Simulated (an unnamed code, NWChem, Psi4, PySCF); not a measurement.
The cost of calculations on S2

S2 has 2 atoms, and is taken here with a charge of +1 and with spin multiplicity 2. A run at the CCSD(T)/cc-pVTZ level (68 basis functions) took 6.3 s in the unnamed code, on 1 thread of an Intel Xeon Platinum 8488C (Sapphire Rapids).

Neighbour distances: S–S 1.89 Å. Single points, computed with the unnamed code. Settings: cc-pVTZ (68 functions); unrestricted. Each one ran with 1 thread of an Intel Xeon Platinum 8488C (Sapphire Rapids).

Method    Energy (hartree)  Correlation energy (hartree)  Wall time  Notes
PBE       −795.72016        –                             3.6 s
SVWN5     −793.32625        –                             1.8 s
r²SCAN    −795.99599        –                             6.9 s
HF        −794.76283        –                             2.8 s
HSE06     −795.75623        –                             5.7 s
PBE0      −795.77022        –                             3.9 s
ωB97M-V   −796.01029        –                             20 s
PBE-QIDH  −795.58631        –                             9.3 s      10 frozen orbitals
MP2       −795.03724        −0.27441                      3.3 s      10 frozen orbitals
RPA@PBE   −795.26543        −0.54270                      4.5 s      10 frozen orbitals
CCSD(T)   −795.11086        −0.34803                      6.3 s      10 frozen orbitals

No ratio to PBE is drawn for the higher levels, because of different settings or searches for a lower state. ⟨S²⟩ of the unrestricted determinant reaches 1.37, against 0.75 for a pure spin state. MP2 gives 79 % of the correlation energy of CCSD(T). The T1 diagnostic reaches 0.087, so coupled cluster is less dependable here than usual.

The geometry is the same as above. Single points, run with Psi4 1.11. Settings: cc-pVTZ (68 functions); unrestricted.

Method      Energy (hartree)  Correlation energy (hartree)  Hardware                                             Notes
PBE         −795.72016        –                             1 thread, AMD EPYC 7R43 (Zen 3)                      also forces
r²SCAN      −795.99603        –                             1 thread, AMD EPYC 7R43 (Zen 3)                      also forces
HF          −794.74707        –                             1 thread, AMD EPYC 7R43 (Zen 3)                      also forces
HSE06       −795.80566        –                             1 thread, Intel Xeon Platinum 8259CL (Cascade Lake)  also forces
DSD-PBEP86  −795.45195        –                             1 thread, Intel Xeon Platinum 8175M (Skylake)        10 frozen orbitals; density fitting for correlation
MP2         −795.06967        −0.32259                      1 thread, AMD EPYC 7R43 (Zen 3)                      10 frozen orbitals
MP3         −795.08935        −0.34227                      1 thread, Intel Xeon Platinum 8175M (Skylake)        10 frozen orbitals
CCSD(T)     −795.11340        −0.36633                      1 thread, AMD EPYC 7R43 (Zen 3)                      10 frozen orbitals

MP2 gives 88 % of the correlation energy of CCSD(T).

The geometry is the same as above. Single points, run with NWChem 7.3.0. Settings: cc-pVTZ (68 functions); unrestricted.

Method   Energy (hartree)  Correlation energy (hartree)  Hardware                                               Notes
PBE      −795.72016        –                             1 thread, Intel Xeon 6975P-C (Granite Rapids)
r²SCAN   −795.99599        –                             1 thread, Intel Xeon 6975P-C (Granite Rapids)
HF       −794.74707        –                             1 thread, AMD EPYC 9R45 (Zen 5)
PBE0     −795.77022        –                             1 thread, Intel Xeon 6975P-C (Granite Rapids)
B2PLYP   −795.80805        –                             1 thread, Intel Xeon 6975P-C (Granite Rapids)          10 frozen orbitals
MP2      −795.06967        −0.32259                      1 thread, AMD EPYC 9R45 (Zen 5)                        10 frozen orbitals
MP3      −795.08935        −0.34227                      1 thread, Intel Xeon Platinum 8488C (Sapphire Rapids)  10 frozen orbitals
CCSD(T)  −795.11340        −0.36633                      1 thread, AMD EPYC 9R45 (Zen 5)                        10 frozen orbitals

MP2 gives 88 % of the correlation energy of CCSD(T).

The geometry is the same as above. Single points, computed with PySCF 2.14.0. Settings: cc-pVTZ (68 functions); unrestricted. Each run used 1 thread of an Arm Neoverse V1.

Method   Energy (hartree)  Correlation energy (hartree)  Notes
PBE      −795.72016        –
r²SCAN   −795.99599        –
PBE0     −795.77022        –
B2PLYP   −795.80805        –                             10 frozen orbitals
CCSD(T)  −795.11340        −0.36633                      10 frozen orbitals

The CCSD(T) (unnamed code) run was launched with:
    dft run input.yaml --threads 1 --pin off --max-ram 3480MiB --events-out events.jsonl --progress --plain --runs-dir runs

Each time is the wall time of a single run on a shared host, where other jobs can slow it. The times of the unnamed code are those of a development build of December 2026. Unless noted, its times include a search for a lower state from other starts. The results hold for the settings shown, and need not be converged.
